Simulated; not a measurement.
# Timings for KNa3: PBE, PBE0 and more

KNa3 has 4 atoms, and is taken here with a charge of −1 and with spin multiplicity 2. A run at the PBE0/def2-TZVPD level (141 basis functions) took 25 s, on 4 threads of an Arm Neoverse V1. Every run below took under a minute.

Neighbour distances: K–Na 4.09 to 4.10 Å, Na–Na 3.15 to 3.61 Å. Single points, computed with an electronic-structure code. Settings: def2-TZVPD (141 functions); unrestricted. Each run used 4 threads of an Arm Neoverse V1.
- PBE (no search from other starts; started from an earlier run): 8.5 s; energy −1086.26803 hartree
- r²SCAN (no search from other starts; started from an earlier run): 11 s; energy −1086.69169 hartree
- PBE0: 25 s; energy −1086.35372 hartree

No ratio to PBE is drawn for r²SCAN or PBE0, because of different settings or a start from an earlier run. The highest filled level lies above zero in at least one run, where the extra charge is then held only by the finite basis. ⟨S²⟩ of the unrestricted determinant reaches 1.30, against 0.75 for a pure spin state.

The PBE0 run was launched with `dft run in.yaml --threads 4 --pin off --events-out ev --progress --plain --max-ram 3916MiB`.

Times are wall-clock times, each measured once on a shared host, where other jobs can slow it. The program was a development build of December 2026, and later builds may differ in speed. Unless noted, its times include a search for a lower state from other starts. Results belong to these settings; their convergence is not shown here.
